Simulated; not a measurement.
BSiNH at 13 levels of theory: results, times and hardware

BSiNH has 4 atoms, and is taken here with a charge of +1 and with spin multiplicity 3, which need not be its ground state. A run at the CCSD(T)/def2-QZVPP level (214 basis functions) finished in 98 s, on 4 threads of an Intel Xeon Platinum 8488C (Sapphire Rapids). Every run below took under five minutes.

Neighbour distances: Si–N 1.78 Å, B–Si 2.06 Å, B–N 1.34 Å, B–H 1.18 Å. Single points, run with an electronic-structure code.

Method               Basis                       Energy (hartree)  Correlation energy (hartree)  Wall time  Hardware                                                Notes
PBE                  cc-pVDZ (51 functions)      −369.01988        –                             3.2 s      1 thread, Arm Neoverse V2                               unrestricted
revPBE               cc-pVDZ (51 functions)      −369.19635        –                             3.3 s      1 thread, Arm Neoverse V2                               unrestricted
r²SCAN               cc-pVDZ (51 functions)      −369.19664        –                             6.0 s      1 thread, Arm Neoverse V2                               unrestricted
HF                   cc-pVDZ (51 functions)      −368.26663        –                             1.6 s      1 thread, Arm Neoverse V2                               unrestricted
B3LYP                cc-pVDZ (51 functions)      −369.28732        –                             1.7 s      1 thread, Arm Neoverse V2                               unrestricted
PBE0                 cc-pVDZ (51 functions)      −369.04615        –                             1.8 s      1 thread, Arm Neoverse V2                               unrestricted
ωB97M-V              cc-pVDZ (51 functions)      −369.22234        –                             8.5 s      1 thread, Arm Neoverse V2                               unrestricted
B2PLYP               cc-pVDZ (51 functions)      −369.06623        –                             4.2 s      1 thread, Arm Neoverse V2                               7 frozen orbitals; unrestricted
MP2                  cc-pVDZ (51 functions)      −368.55098        −0.29419                      2.8 s      1 thread, Arm Neoverse V2                               7 frozen orbitals; restricted open-shell
RPA@PBE              cc-pVDZ (51 functions)      −368.72039        −0.48456                      5.5 s      1 thread, Arm Neoverse V2                               7 frozen orbitals; unrestricted
FIC-NEVPT4(SD)(6,4)  STO-3G (20 functions)       −364.14510        –                             0.87 s     1 thread, Arm Neoverse V2                               frozen core; restricted open-shell
CCSD(T)              cc-pVDZ (51 functions)      −368.58436        −0.31773                      9.0 s      1 thread, Arm Neoverse V2                               7 frozen orbitals; unrestricted
CCSD(T)              def2-TZVPP (118 functions)  −368.67897        −0.37864                      19 s       1 × NVIDIA H100 + 2 threads, AMD EPYC 7R13 (Zen 3)      7 frozen orbitals; unrestricted
CCSD(T)              def2-QZVPP (214 functions)  −368.71145        −0.39904                      98 s       4 threads, Intel Xeon Platinum 8488C (Sapphire Rapids)  7 frozen orbitals; unrestricted
CCSDT(Q)             cc-pVDZ (51 functions)      −368.58737        −0.32073                      56 s       1 thread, Arm Neoverse V2                               7 frozen orbitals; unrestricted

No ratio to PBE/cc-pVDZ is drawn for the higher levels, because of different hardware or settings or searches for a lower state. CCSDT(Q)/cc-pVDZ lies 3.01 millihartree below CCSD(T)/cc-pVDZ.

The CCSD(T)/def2-QZVPP run was launched with:
    dft run in.yaml --threads 4 --pin off --events-out ev --progress --plain --max-ram 9574MiB

Times are wall-clock times, each measured once on a host shared with other jobs, which makes it rough. Other jobs may have used the GPU too. The times of the program are those of a development build of December 2026. Unless noted, its times include a search for a lower state from other starts. Results belong to these settings; their convergence is not shown here.
